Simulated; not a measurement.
# Timings for C4H7FN2Si: HF and r²SCAN

C4H7FN2Si (SMILES FC[SiH2]n1ccnc1) has 15 atoms, and is taken here as neutral and with spin multiplicity 1. A run at the r²SCAN-D4/def2-SVP level (151 basis functions) needed 1.7 s, on 4 threads of an Arm Neoverse V2. Every run below took under ten seconds.

Neighbour distances include: Si–N 1.75 Å, Si–C 1.91 Å, C–F 1.38 Å, C–N 1.29 to 1.38 Å. Single points, computed with an electronic-structure code. Hardware for each run: 4 threads of an Arm Neoverse V2.

| Method | Basis | Energy (hartree) | Wall time | Notes |
| --- | --- | --- | --- | --- |
| r²SCAN-D4 | def2-SVP (151 functions) | −654.88858 | 1.7 s | no search from other starts |
| HF | STO-3G (51 functions) | −644.82744 | 0.18 s |  |

No cost ratio is given, since the runs differ in settings.

The r²SCAN-D4/def2-SVP run was launched with `dft run input.yaml --threads 4 --pin off --max-ram 7830MiB --events-out events.jsonl --progress --plain --runs-dir runs`.

Times are wall-clock times, each measured once on a host shared with other jobs, which makes it rough. The times of the program are those of a development build of December 2026. Unless noted, its times include a search for a lower state from other starts. The results hold for the settings shown, and need not be converged.
